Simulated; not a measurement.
# What PBE and CCSD(T) cost for C2H7AlClN

C2H7AlClN has 12 atoms, and is taken here as neutral and with spin multiplicity 1. A run at the CCSD(T)/def2-TZVPP level (275 basis functions) took 2.0 min, on 8 threads of an Arm Neoverse V1. Every run below took under five minutes.

Neighbour distances include: Al–Cl 2.09 Å, Al–N 1.67 Å, Al–C 2.17 Å, C–N 1.42 Å. The geometry comes from a search for a transition state. Single points, run with an electronic-structure code. Hardware for each run: 8 threads of an Arm Neoverse V1.

| Method | Basis | Energy (hartree) | Correlation energy (hartree) | HOMO–LUMO gap (eV) | Wall time | Notes |
| --- | --- | --- | --- | --- | --- | --- |
| BLYP-D4 | def2-TZVPP (275 functions) | −837.83800 | – | – | 1.5 s |  |
| PBE-D4 | def2-TZVPP (275 functions) | −837.38955 | – | – | 1.5 s |  |
| B97M-V | def2-TZVPP (275 functions) | −837.69538 | – | – | 6.0 s |  |
| r²SCAN-D4 | def2-TZVPP (275 functions) | −837.74988 | – | – | 3.1 s |  |
| HF | STO-3G (40 functions) | −826.13539 | – | – | 0.10 s |  |
| B3LYP-D4 | def2-TZVPP (275 functions) | −837.93956 | – | – | 2.0 s |  |
| PBE0-D4 | def2-TZVPP (275 functions) | −837.45825 | – | 5.11 | 2.3 s |  |
| ωB97M-V | def2-TZVPP (275 functions) | −837.76672 | – | – | 6.0 s |  |
| PBE-QIDH | def2-TZVPP (275 functions) | −837.25983 | – | – | 4.2 s | 13 frozen orbitals |
| MP2 | def2-QZVPP (521 functions) | −836.67671 | −0.92763 | – | 16 s | 13 frozen orbitals |
| RPA@PBE | def2-TZVPP (275 functions) | −837.08865 | −1.42589 | – | 4.5 s | 13 frozen orbitals |
| CCSD(T) | def2-TZVPP (275 functions) | −836.67002 | −0.94744 | – | 2.0 min | 13 frozen orbitals |

On like hardware and at like settings, PBE-QIDH/def2-TZVPP took about 2.8 times as long as PBE-D4/def2-TZVPP, RPA@PBE/def2-TZVPP about 3.0 times and CCSD(T)/def2-TZVPP about 80 times. No ratio to PBE-D4/def2-TZVPP is drawn for MP2/def2-QZVPP, since the runs differ in settings.

The CCSD(T)/def2-TZVPP run was launched with `dft run in.yaml --threads 8 --pin off --events-out ev --progress --plain --max-ram 19148MiB`.

Each time is the wall time of a single run on a host shared with other jobs, which makes it rough. The program was a development build of December 2026, and later builds may differ in speed. Unless noted, its times include a search for a lower state from other starts. Results belong to these settings; their convergence is not shown here.
